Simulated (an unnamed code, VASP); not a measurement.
# The cost of calculations on TiCu2P2

The system is a crystal of composition TiCu2P2. A relaxation of cell and atoms at the r²SCAN+rVV10 level (5 atoms, 8×8×8 k mesh) took 1.9 min in the unnamed code, on 2 threads of an AMD EPYC (Zen 3).

Starting cell: 5 atoms, space group R-3m, edges of 6.506 Å, angles of 33.4°, 14.84 Å³ per atom. Relaxation of cell and atoms, computed with the unnamed code. Settings: plane waves to 500 eV with PAW; an 8×8×8 k mesh; no spin polarisation. r²SCAN+rVV10 took 1.9 min on 2 threads of an AMD EPYC (Zen 3). Result: relaxed volume 15.12 Å³/atom, no gap.

The cell is the same as at the start above. Single point with forces and stress, computed with VASP 6.6.1. Settings: plane waves to 600 eV with PAW (Cu, P, Ti_sv); a 6×6×6 k mesh; no spin polarisation; PBEsol. Result: no gap, pressure 0.4 GPa, largest force 0.016 eV/Å.

The r²SCAN+rVV10 run was launched with `dft run input.yaml --threads 2 --pin off --max-ram 2211MiB --backend cpu --events-out ev --progress --plain --runs-dir out`.

Each time is the wall time of a single run on a shared host, where other jobs can slow it. The times of the unnamed code are those of a development build of December 2026. Results belong to these settings; their convergence is not shown here.
